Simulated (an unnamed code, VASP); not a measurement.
# RbBr: results and run times by method

The system is a periodic cell of composition RbBr. A relaxation of cell and atoms at the r²SCAN+rVV10 level (4 atoms, 6×6×4 k mesh) finished in 63 s in the unnamed code, on 2 threads of an AMD EPYC 7R13 (Zen 3).

Starting cell: 4 atoms, edges of 5.799, 5.799 and 6.790 Å, angles of 90°, 90° and 119.6°, 49.62 Å³ per atom. Relaxation of cell and atoms, computed with the unnamed code. Further output: fields on a grid. Settings: plane waves to 500 eV with PAW; a 6×6×4 k mesh; no spin polarisation. r²SCAN+rVV10 took 63 s on 2 threads of an AMD EPYC 7R13 (Zen 3). Result: relaxed volume 50.13 Å³/atom, gap 4.51 eV.

Starting cell: 4 atoms, space group Cmcm, edges of 7.304, 7.304 and 4.998 Å, angles of 90°, 90° and 140.3°, 42.61 Å³ per atom. Relaxation of cell and atoms, computed with VASP 6.6.1. Settings: plane waves to 600 eV with PAW (Br, Rb_sv); a 4×4×4 k mesh; no spin polarisation; PBE. Result: relaxed volume 40.37 Å³/atom, gap 3.96 eV.

A busy host probably lengthened the run of PBE.

The r²SCAN+rVV10 run was launched with `dft run input.yaml --threads 2 --pin off --max-ram 20275MiB --backend cpu --events-out ev --progress --plain --runs-dir out`.

Times are wall-clock times, each measured once on a shared host, where other jobs can slow it. The times of the unnamed code are those of a development build of December 2026. Gaps are read on the k mesh, which can miss the band edges. The results hold for the settings shown, and need not be converged.
